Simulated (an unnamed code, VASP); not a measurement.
# Timings for In3Ga3As6: PBEsol, HSE06 and more

The system is an interface cell of composition In3Ga3As6. A run at the HSE06 level (12 atoms, 4×4×1 k mesh) needed 8.2 s in the unnamed code, on one NVIDIA GB200 GPU and 8 threads of an Arm Neoverse V2.

Cell: 12 atoms, edges of 4.002, 4.002 and 18.313 Å, angles of 90°. Single points with forces, populations and analysis of states, computed with the unnamed code. Settings: a 4×4×1 k mesh; no spin polarisation. Hardware for each run: one NVIDIA GB200 GPU and 8 threads of an Arm Neoverse V2.
- r²SCAN (plane waves to 500 eV with PAW): 2.0 s; gap 0.44 eV, largest force 0.056 eV/Å
- HSE06 (plane waves to 420 eV with PAW): 8.2 s; gap 0.81 eV, largest force 0.022 eV/Å

No ratio is drawn from the two times, since the runs differ in settings.

The cell is the same as above. Single point with forces, stress and fields on a grid, computed with VASP 6.6.1. Settings: plane waves to 400 eV with PAW (As, Ga_d, In_d); a 6×6×1 k mesh; no spin polarisation. PBEsol result: no gap.

The HSE06 run was launched with `dft run in.yaml --threads 8 --pin off --max-ram 118750MiB --runs-dir r --events-out ev --progress --plain --backend cuda --devices 0, --max-vram 170GiB`.

Times are wall-clock times, each measured once on a host shared with other jobs, which makes it rough. Other jobs may have used the GPU too. The times of the unnamed code are those of a development build of December 2026. Gaps lie between the cell's highest filled and lowest empty level on the k mesh. The results hold for the settings shown, and need not be converged.
